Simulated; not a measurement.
# Timings for CH3BrSiZn: HF and r²SCAN

CH3BrSiZn has 7 atoms, and is taken here as neutral and with spin multiplicity 1. A run at the r²SCAN-D4/def2-SVP level (110 basis functions) needed 2.6 s, on 2 threads of an Arm Neoverse V2. Every run below took under ten seconds.

Neighbour distances include: Si–Br 2.31 Å, Zn–Si 2.62 Å, Si–C 1.76 Å, Si–H 1.46 Å. Single points, run with an electronic-structure code. Each one ran with 2 threads of an Arm Neoverse V2.

| Method | Basis | Energy (hartree) | Wall time | Notes |
| --- | --- | --- | --- | --- |
| r²SCAN-D4 | def2-SVP (110 functions) | −4682.16406 | 2.6 s | no search from other starts |
| HF | STO-3G (53 functions) | −4626.55520 | 3.3 s |  |

No cost ratio is given, since the runs differ in settings.

The r²SCAN-D4/def2-SVP run was launched with `dft run input.yaml --threads 2 --pin off --max-ram 4350MiB --events-out events.jsonl --progress --plain --runs-dir runs`.

Each time is the wall time of a single run on a shared host, where other jobs can slow it. The times of the program are those of a development build of December 2026. Unless noted, its times include a search for a lower state from other starts. Results belong to these settings; their convergence is not shown here.
